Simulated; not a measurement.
# The cost of calculations on BSiHS

BSiHS (SMILES B=[Si]=S) has 4 atoms, and is taken here as neutral and with spin multiplicity 1. A run at the r²SCAN-D4/def2-SVP level (55 basis functions) finished in 0.66 s, on 1 thread of an Intel Xeon 6975P-C (Granite Rapids).

Neighbour distances: Si–S 1.99 Å, B–Si 1.83 Å, B–H 1.16 Å. Single points, computed with an electronic-structure code. Each one ran with 1 thread of an Intel Xeon 6975P-C (Granite Rapids).
- r²SCAN-D4 (def2-SVP, 55 functions; no search from other starts): 0.66 s; energy −712.70720 hartree, HOMO–LUMO gap 0.12 eV
- HF (STO-3G, 24 functions): 0.12 s; energy −703.51084 hartree

No cost ratio is given, since the runs differ in settings.

The r²SCAN-D4/def2-SVP run was launched with `dft run input.yaml --threads 1 --pin off --max-ram 2610MiB --events-out events.jsonl --progress --plain --runs-dir runs`.

Times are wall-clock times, each measured once on a shared host, where other jobs can slow it. The times of the program are those of a development build of December 2026. Unless noted, its times include a search for a lower state from other starts. Results belong to these settings; their convergence is not shown here.
